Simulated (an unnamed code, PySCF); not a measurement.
# What PBE0 cost for C2H7BrOSi

C2H7BrOSi (SMILES CC(Br)[SiH2]O) has 12 atoms, and is taken here as neutral and with spin multiplicity 1. An NMR calculation at the PBE0/pcSseg-1 level (151 basis functions) needed 40 s in PySCF, on 1 thread of an Arm Neoverse N1.

Neighbour distances include: C–Br 1.99 Å, Si–O 1.62 Å, Si–C 1.92 Å, C–C 1.51 Å. NMR calculation with field gradients and fields on a grid, computed with PySCF 2.14.0 (with in-house routines). Settings: pcSseg-1 (151 functions); density fitting. PBE0 took 40 s on 1 thread of an Arm Neoverse N1. Result: mean C shielding 151.0 ppm, mean H shielding 28.86 ppm, HOMO–LUMO gap 7.39 eV.

Neighbour distances at the start include: C–Br 1.96 Å, Si–O 1.68 Å, Si–C 1.88 Å, C–C 1.48 Å. Geometry optimisation, run with the unnamed code. Settings: def2-SVP (127 functions), PBE. Result: energy −3018.08604 hartree, dipole 1.31 D.

Each time is the wall time of a single run on a shared host, where other jobs can slow it. The results hold for the settings shown, and need not be converged.
